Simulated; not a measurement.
# What PBEsol and HSE06 cost for MgGa96N96

The system is a supercell of composition MgGa96N96. A run at the HSE06 level (193 atoms, 1×1×1 shifted k mesh) needed 3.8 min, on one NVIDIA GB200 GPU and 8 threads of an Arm Neoverse V2. Every run below took under five minutes.

Cell: 193 atoms, edges of 12.731, 16.538 and 10.371 Å, angles of 90°, 11.31 Å³ per atom. Single point with forces, populations and analysis of states, computed with an electronic-structure code. Settings: plane waves to 420 eV with PAW; a 1×1×1 shifted k mesh; no spin polarisation; symmetry off. HSE06 took 3.8 min on one NVIDIA GB200 GPU and 8 threads of an Arm Neoverse V2. Result: gap 0.77 eV, largest force 0.107 eV/Å.

At one k point in this cell, the results of HSE06 may be off.

Starting cell: 193 atoms, edges of 12.731, 16.538 and 10.371 Å, angles of 90°, 11.31 Å³ per atom. Its atoms' positions may differ from those above. Relaxation of the atoms, run with an electronic-structure code. Further output: populations. Settings: plane waves to 420 eV with PAW; a 1×1×1 shifted k mesh; no spin polarisation; symmetry off. PBEsol took 13 s on one NVIDIA GB200 GPU and 8 threads of an Arm Neoverse V2. Result: gap 0.66 eV.

The HSE06 run was launched with `dft run in.yaml --threads 8 --pin off --max-ram 118750MiB --runs-dir r --events-out ev --progress --plain --backend cuda --devices 0, --max-vram 170GiB`.

Times are wall-clock times, each measured once on a shared host, where other jobs can slow it. Other jobs may have used the GPU too. The times of the program are those of a development build of December 2026. Gaps lie between the cell's highest filled and lowest empty level on the k mesh. The results hold for the settings shown, and need not be converged.
